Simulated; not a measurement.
# Timings for C4H8SSi: r²SCAN, CCSD(T) and more

C4H8SSi (SMILES C#C[Si](C)(C)S) has 14 atoms, and is taken here as neutral and with spin multiplicity 1. A run at the CCSD(T)/def2-SVP level (132 basis functions) took 44 s, on 2 threads of an Arm Neoverse N1. Every run below took under a minute.

Neighbour distances include: Si–S 2.18 Å, Si–C 1.84 to 1.88 Å, C–C 1.22 Å, S–H 1.35 Å. Single points, run with an electronic-structure code. Each one ran with 2 threads of an Arm Neoverse N1.

| Method | Basis | Energy (hartree) | Correlation energy (hartree) | Wall time | Notes |
| --- | --- | --- | --- | --- | --- |
| MP2 | def2-TZVPP (320 functions) | −843.63965 | −0.95448 | 22 s | 14 frozen orbitals |
| CCSD(T) | def2-SVP (132 functions) | −843.12851 | −0.86164 | 44 s | 14 frozen orbitals |

No cost ratio is given, since the runs differ in settings.

Another geometry was used too. Neighbour distances include: Si–S 2.18 Å, Si–C 1.85 to 1.90 Å, C–C 1.20 Å, S–H 1.33 Å. Single point, computed with an electronic-structure code. Settings: def2-SVP (132 functions); no search from other starts. r²SCAN-D4 took 5.1 s on 2 threads of an Arm Neoverse N1. Result: energy −844.43762 hartree, HOMO–LUMO gap 5.35 eV.

The CCSD(T)/def2-SVP run was launched with `dft run input.yaml --threads 2 --pin off --max-ram 5220MiB --events-out events.jsonl --progress --plain --runs-dir runs`.

Each time is the wall time of a single run on a host shared with other jobs, which makes it rough. The program was a development build of December 2026, and later builds may differ in speed. Unless noted, its times include a search for a lower state from other starts. Results belong to these settings; their convergence is not shown here.
